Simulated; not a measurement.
# GaAlNH3: results and run times by method

GaAlNH3 has 6 atoms, and is taken here with a charge of −1 and with spin multiplicity 2. A run at the CCSD/def2-SVPD level (106 basis functions) needed 92 s, on 2 threads of an Arm Neoverse V1. Every run below took under five minutes.

Neighbour distances: Ga–N 1.89 Å, Al–N 1.78 Å, Al–H 1.59 Å, N–H 1.02 Å. Single point, computed with an electronic-structure code. Settings: def2-SVPD (106 functions); unrestricted. CCSD (15 frozen orbitals) took 92 s on 2 threads of an Arm Neoverse V1. Result: energy −2221.49429 hartree, correlation energy −0.47945 hartree.

Another geometry was used too. Neighbour distances: Ga–N 1.91 Å, Al–N 1.79 Å, Al–H 1.59 Å, N–H 1.03 Å. Single point, run with an electronic-structure code. Settings: def2-TZVPD (161 functions); unrestricted; no search from other starts. PBE0 took 7.2 s on 2 threads of an Intel Xeon 6975P-C (Granite Rapids). Result: energy −2223.46421 hartree.

The CCSD/def2-SVPD run was launched with `dft run in.yaml --threads 2 --pin off --events-out ev --progress --plain --max-ram 4352MiB`.

Times are wall-clock times, each measured once on a shared host, where other jobs can slow it. The program was a development build of December 2026, and later builds may differ in speed. Unless noted, its times include a search for a lower state from other starts. Results belong to these settings; their convergence is not shown here.
